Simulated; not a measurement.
# C7H10O at 3 levels of theory: results, times and hardware

C7H10O (SMILES C#CC1CCC1OC) has 18 atoms, and is taken here as neutral and with spin multiplicity 1. A run at the CCSD(T)/def2-SVP level (162 basis functions) took 2.6 min, on 2 threads of an Intel Xeon at 2.5 GHz (Skylake/Cascade Lake). Every run below took under five minutes.

Neighbour distances: C–O 1.39 to 1.40 Å, C–C 1.21 to 1.57 Å, C–H 1.07 to 1.11 Å. Single points, computed with an electronic-structure code. Each one ran with 2 threads of an Intel Xeon at 2.5 GHz (Skylake/Cascade Lake).
- MP2 (def2-TZVPP, 388 functions; 8 frozen orbitals): 54 s; energy −347.16066 hartree, correlation energy −1.38362 hartree
- CCSD(T) (def2-SVP, 162 functions; 8 frozen orbitals): 2.6 min; energy −346.63076 hartree, correlation energy −1.24081 hartree

No cost ratio is given, since the runs differ in settings.

Another geometry was used too. Neighbour distances: C–O 1.40 to 1.41 Å, C–C 1.20 to 1.56 Å, C–H 1.05 to 1.10 Å. Single point, run with an electronic-structure code. Settings: def2-SVP (162 functions); no search from other starts. r²SCAN-D4 took 6.9 s on 2 threads of an Intel Xeon at 2.5 GHz (Skylake/Cascade Lake). Result: energy −347.40931 hartree, HOMO–LUMO gap 6.37 eV.

The CCSD(T)/def2-SVP run was launched with `dft run input.yaml --threads 2 --pin off --max-ram 5220MiB --events-out events.jsonl --progress --plain --runs-dir runs`.

Times are wall-clock times, each measured once on a shared host, where other jobs can slow it. The program was a development build of December 2026, and later builds may differ in speed. Unless noted, its times include a search for a lower state from other starts. Results belong to these settings; their convergence is not shown here.
